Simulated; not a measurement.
# Timings for C2HN: PBE, CCSD(T) and more

C2HN (SMILES C1#CN1) has 4 atoms, and is taken here as neutral and with spin multiplicity 1. A run at the CCSD(T)/def2-TZVPP level (107 basis functions) needed 1.4 s, on 2 threads of an Arm Neoverse V2. Every run below took under ten seconds.

Neighbour distances: C–N 1.32 Å, C–C 1.52 Å, N–H 1.02 Å. Single points, computed with an electronic-structure code. Settings: def2-TZVPP (107 functions). Hardware for each run: 2 threads of an Arm Neoverse V2.

| Method | Energy (hartree) | Correlation energy (hartree) | HOMO–LUMO gap (eV) | Wall time | Notes |
| --- | --- | --- | --- | --- | --- |
| PBE-D4 | −131.23897 | – | – | 0.45 s |  |
| r²SCAN-D4 | −131.31911 | – | – | 0.95 s |  |
| B3LYP-D4 | −131.40279 | – | – | 0.60 s |  |
| PBE0-D4 | −131.24198 | – | 5.78 | 0.55 s |  |
| ωB97M-V | −131.36576 | – | – | 1.8 s |  |
| CCSD(T) | −131.12723 | −0.50102 | – | 1.4 s | 3 frozen orbitals |

On like hardware and at like settings, CCSD(T) took about 0.75 times as long as ωB97M-V. A ratio under one can come from fewer iterations or a quieter host.

Neighbour distances at the start: C–N 1.32 Å, C–C 1.50 Å, N–H 1.01 Å. Geometry optimisations, run with an electronic-structure code.

| Method | Basis | Energy (hartree) | Dipole (D) | Wall time | Hardware | Notes |
| --- | --- | --- | --- | --- | --- | --- |
| r²SCAN-D4 | 6-31G* (47 functions) | −131.26271 | 3.52 | 8.5 s | 1 thread, Intel Xeon Platinum 8488C (Sapphire Rapids) | no search from other starts |
| PBE0-D4 | def2-TZVP (99 functions) | −131.24123 | 3.67 | 3.2 s | 2 threads, Arm Neoverse V2 |  |

No cost ratio is given, since the runs differ in hardware and settings. A busy host probably lengthened the run of r²SCAN-D4/6-31G*.

The CCSD(T)/def2-TZVPP run was launched with `dft run in.yaml --threads 2 --pin off --events-out ev --progress --plain --max-ram 4352MiB`.

Times are wall-clock times, each measured once on a host shared with other jobs, which makes it rough. The program was a development build of December 2026, and later builds may differ in speed. Unless noted, its times include a search for a lower state from other starts. Results belong to these settings; their convergence is not shown here.
